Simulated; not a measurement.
# How long does CCSD(T) take for NaSiH4O?

NaSiH4O has 7 atoms, and is taken here with a charge of +1 and with spin multiplicity 1. A run at the CCSD(T)/def2-TZVPPD level (191 basis functions) took 46 s, on 2 threads of an Arm Neoverse V2.

Neighbour distances include: Na–Si 3.42 Å, Si–O 1.70 Å, Na–O 2.22 Å, Si–H 1.48 Å. Single points, run with an electronic-structure code. Each one ran with 2 threads of an Arm Neoverse V2.

| Method | Basis | Energy (hartree) | Correlation energy (hartree) | HOMO–LUMO gap (eV) | Wall time | Notes |
| --- | --- | --- | --- | --- | --- | --- |
| BLYP-D4 | def2-TZVPPD (191 functions) | −529.30395 | – | – | 2.7 s |  |
| PBE-D4 | def2-TZVPPD (191 functions) | −528.96165 | – | – | 2.2 s |  |
| B97M-V | def2-TZVPPD (191 functions) | −529.17973 | – | – | 10 s |  |
| r²SCAN-D4 | def2-TZVPPD (191 functions) | −529.22436 | – | – | 4.2 s |  |
| HF | STO-3G (27 functions) | −521.61473 | – | – | 0.10 s |  |
| B3LYP-D4 | def2-TZVPPD (191 functions) | −529.36281 | – | – | 3.0 s |  |
| PBE0-D4 | def2-TZVPPD (191 functions) | −529.01124 | – | 7.66 | 2.6 s |  |
| ωB97M-V | def2-TZVPPD (191 functions) | −529.24967 | – | – | 9.5 s |  |
| B2PLYP | def2-TZVPPD (191 functions) | −529.08162 | – | – | 5.5 s | 7 frozen orbitals |
| MP2 | def2-QZVPPD (332 functions) | −528.52776 | −0.59177 | – | 11 s | 7 frozen orbitals |
| CCSD(T) | def2-TZVPPD (191 functions) | −528.49986 | −0.58313 | – | 46 s | 7 frozen orbitals |

At the same numerical settings on the same kind of machine, ωB97M-V/def2-TZVPPD took about 4.2 times as long as PBE-D4/def2-TZVPPD, B2PLYP/def2-TZVPPD about 2.4 times and CCSD(T)/def2-TZVPPD about 20 times. No ratio to PBE-D4/def2-TZVPPD is drawn for MP2/def2-QZVPPD, since the runs differ in settings.

The CCSD(T)/def2-TZVPPD run was launched with `dft run in.yaml --threads 2 --pin off --events-out ev --progress --plain --max-ram 5222MiB`.

Times are wall-clock times, each measured once on a host shared with other jobs, which makes it rough. The program was a development build of December 2026, and later builds may differ in speed. Unless noted, its times include a search for a lower state from other starts. Results belong to these settings; their convergence is not shown here.
